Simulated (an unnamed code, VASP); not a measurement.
# The cost of calculations on Mg3SnO4

The system is a crystal of composition Mg3SnO4. A run at the r²SCAN level (8 atoms, 10×10×4 k mesh) finished in 12 min in VASP, with 1 MPI rank on an AMD EPYC (Zen 5).

Starting cell: 8 atoms, space group P-4m2, edges of 3.788, 3.788 and 10.619 Å, angles of 90°, 19.05 Å³ per atom. Relaxation of cell and atoms, run with the unnamed code. Settings: plane waves to 420 eV with PAW; a 3×3×1 k mesh; no spin polarisation; PBE. Result: relaxed volume 13.97 Å³/atom, gap 1.48 eV.

Another cell: 8 atoms, space group P-4m2, edges of 3.361, 3.361 and 9.889 Å, angles of 90°, 13.96 Å³ per atom. Single point with forces, stress and fields on a grid, run with VASP 6.6.1. Settings: plane waves to 660 eV with PAW (Mg, O, Sn_d); a 10×10×4 k mesh; no spin polarisation. r²SCAN took 12 min with 1 MPI rank on an AMD EPYC (Zen 5). Result: gap 0.44 eV, pressure −3.9 GPa, largest force 0.058 eV/Å.

The time of r²SCAN includes a first step with PBE, which took 2.9 min.

Each step of the r²SCAN run was launched with `mpirun -np 1 vasp_std > vasp.out`.

Times are wall-clock times, each measured once on a shared host, where other jobs can slow it. Gaps are read on the k mesh, which can miss the band edges. Results belong to these settings; their convergence is not shown here.
